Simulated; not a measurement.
C3H6Cd: results and run times by method

C3H6Cd has 10 atoms, and is taken here with a charge of +1 and with spin multiplicity 2. A run at the PBE0-D4/def2-TZVP level (169 basis functions) needed 3.9 s, on 4 threads of an Arm Neoverse V1, building on an earlier run.

Neighbour distances: Cd–C 2.11 to 2.12 Å, C–C 1.35 Å, C–H 1.11 Å. Single points, computed with an electronic-structure code. Settings: def2-TZVP (169 functions); unrestricted; no search from other starts; core potential; started from an earlier run. Each one ran with 4 threads of an Arm Neoverse V1.

Method     Energy (hartree)  Wall time
PBE-D4     −285.20830        2.9 s
r²SCAN-D4  −285.34717        7.0 s
PBE0-D4    −285.20605        3.9 s

No ratio to PBE-D4 is drawn for r²SCAN-D4 or PBE0-D4, because of a start from an earlier run.

The PBE0-D4 run was launched with:
    dft run in.yaml --threads 4 --pin off --events-out ev --progress --plain --max-ram 3916MiB

Times are wall-clock times, each measured once on a host shared with other jobs, which makes it rough. The program was a development build of December 2026, and later builds may differ in speed. Results belong to these settings; their convergence is not shown here.
